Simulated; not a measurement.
# Timings for C2B8: PBE, HSE06 and more

C2B8 has 10 atoms, and is taken here with a charge of −1 and with spin multiplicity 2. A run at the HSE06-D4/def2-TZVPD level (370 basis functions) finished in 26 s, on 4 threads of an Arm Neoverse V1, building on an earlier run. Every run below took under a minute.

Neighbour distances: B–C 1.39 to 1.64 Å, B–B 1.54 to 1.91 Å. Single points, run with an electronic-structure code. Settings: def2-TZVPD (370 functions); unrestricted; no search from other starts. Each run used 4 threads of an Arm Neoverse V1.

| Method | Energy (hartree) | Wall time | Notes |
| --- | --- | --- | --- |
| PBE-D4 | −274.56551 | 12 s | started from an earlier run |
| HSE06-D4 | −274.57139 | 26 s | started from an earlier run |
| PBE0-D4 | −274.58915 | 29 s |  |

No ratio to PBE-D4 is drawn for HSE06-D4 or PBE0-D4, because of different settings or a start from an earlier run.

The HSE06-D4 run was launched with `dft run in.yaml --threads 4 --pin off --events-out ev --progress --plain --max-ram 4787MiB`.

Each time is the wall time of a single run on a shared host, where other jobs can slow it. The program was a development build of December 2026, and later builds may differ in speed. The results hold for the settings shown, and need not be converged.
